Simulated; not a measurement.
# CH5GeSSb: results and run times by method

CH5GeSSb (SMILES [GeH3][Sb]1[CH2][S]1) has 9 atoms, and is taken here as neutral and with spin multiplicity 1. A run at the CCSD(T)/def2-TZVPP level (241 basis functions) finished in 5.2 min, on 4 threads of an Arm Neoverse V2. Every run below took under ten minutes.

Neighbour distances include: Ge–Sb 2.63 Å, Sb–S 2.41 Å, C–Sb 2.17 Å, C–S 1.79 Å. Single points, computed with an electronic-structure code. Settings: core potential. Each run used 4 threads of an Arm Neoverse V2.

| Method | Basis | Energy (hartree) | Correlation energy (hartree) | HOMO–LUMO gap (eV) | Dipole (D) | Wall time | Notes |
| --- | --- | --- | --- | --- | --- | --- | --- |
| BLYP-D4 | def2-TZVPP (241 functions) | −2756.59738 | – | 2.92 | – | 2.2 s |  |
| revPBE-D4 | def2-TZVPP (241 functions) | −2756.43080 | – | 2.99 | – | 2.2 s |  |
| B97M-V | def2-TZVPP (241 functions) | −2756.11132 | – | 3.37 | – | 12 s |  |
| r²SCAN-D4 | def2-TZVPP (241 functions) | −2756.63723 | – | 3.29 | 1.78 | 5.5 s | also forces |
| CAM-B3LYP-D4 | def2-TZVPP (241 functions) | −2756.69540 | – | 6.94 | – | 4.9 s |  |
| HSE06-D4 | def2-TZVPP (241 functions) | −2756.15425 | – | 4.02 | – | 4.6 s |  |
| PBE0-D4 | def2-TZVPP (241 functions) | −2756.16570 | – | 4.77 | – | 4.2 s |  |
| B2PLYP | def2-TZVPP (241 functions) | −2755.85465 | – | – | – | 10 s | 19 frozen orbitals |
| MP2 | def2-QZVPP (448 functions) | −2754.51116 | −1.49349 | – | – | 34 s | 19 frozen orbitals |
| RPA@PBE | def2-TZVPP (241 functions) | −2754.36956 | −1.47701 | – | – | 6.0 s | 19 frozen orbitals |
| CCSD(T) | def2-TZVPP (241 functions) | −2753.98224 | −1.02163 | – | – | 5.2 min | 19 frozen orbitals |

With matching settings and hardware, B2PLYP/def2-TZVPP took about 4.5 times as long as BLYP-D4/def2-TZVPP, RPA@PBE/def2-TZVPP about 2.7 times and CCSD(T)/def2-TZVPP about 140 times. No ratio to BLYP-D4/def2-TZVPP is drawn for r²SCAN-D4/def2-TZVPP or MP2/def2-QZVPP, since the runs differ in settings.

The CCSD(T)/def2-TZVPP run was launched with `dft run in.yaml --threads 4 --pin off --events-out ev --progress --plain --max-ram 10444MiB`.

Each time is the wall time of a single run on a shared host, where other jobs can slow it. The times of the program are those of a development build of December 2026. Unless noted, its times include a search for a lower state from other starts. The results hold for the settings shown, and need not be converged.
